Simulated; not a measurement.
# What r²SCAN and CCSD(T) cost for GaSiH2O

GaSiH2O (SMILES [SiH2][O][Ga]) has 5 atoms, and is taken here as neutral and with spin multiplicity 2. A run at the CCSD(T)/def2-SVP level (74 basis functions) took 5.7 s, on 1 thread of an Intel Xeon 6975P-C (Granite Rapids). Every run below took under ten seconds.

Neighbour distances: Ga–O 1.84 Å, Si–O 1.67 Å, Si–H 1.52 Å. Single points, computed with an electronic-structure code. Settings: unrestricted. Hardware for each run: 1 thread of an Intel Xeon 6975P-C (Granite Rapids).

| Method | Basis | Energy (hartree) | Correlation energy (hartree) | Dipole (D) | Wall time | Notes |
| --- | --- | --- | --- | --- | --- | --- |
| PBE0 | def2-TZVPD (155 functions) | −2290.38430 | – | 1.79 | 6.0 s | also forces |
| MP2 | def2-TZVPP (149 functions) | −2288.83702 | −0.53781 | – | 4.8 s | 15 frozen orbitals |
| CCSD(T) | def2-SVP (74 functions) | −2288.33315 | −0.48571 | – | 5.7 s | 15 frozen orbitals |

No ratio to PBE0/def2-TZVPD is drawn for MP2/def2-TZVPP or CCSD(T)/def2-SVP, since the runs differ in settings.

Another geometry was used too. Neighbour distances: Ga–O 1.79 Å, Si–O 1.63 Å, Si–H 1.46 Å. Single point, computed with an electronic-structure code. Settings: def2-SVP (74 functions); unrestricted; no search from other starts. r²SCAN-D4 took 1.9 s on 1 thread of an Intel Xeon 6975P-C (Granite Rapids). Result: energy −2290.32501 hartree.

The CCSD(T)/def2-SVP run was launched with `dft run input.yaml --threads 1 --pin off --max-ram 2610MiB --events-out events.jsonl --progress --plain --runs-dir runs`.

Times are wall-clock times, each measured once on a host shared with other jobs, which makes it rough. The times of the program are those of a development build of December 2026. Unless noted, its times include a search for a lower state from other starts. Results belong to these settings; their convergence is not shown here.
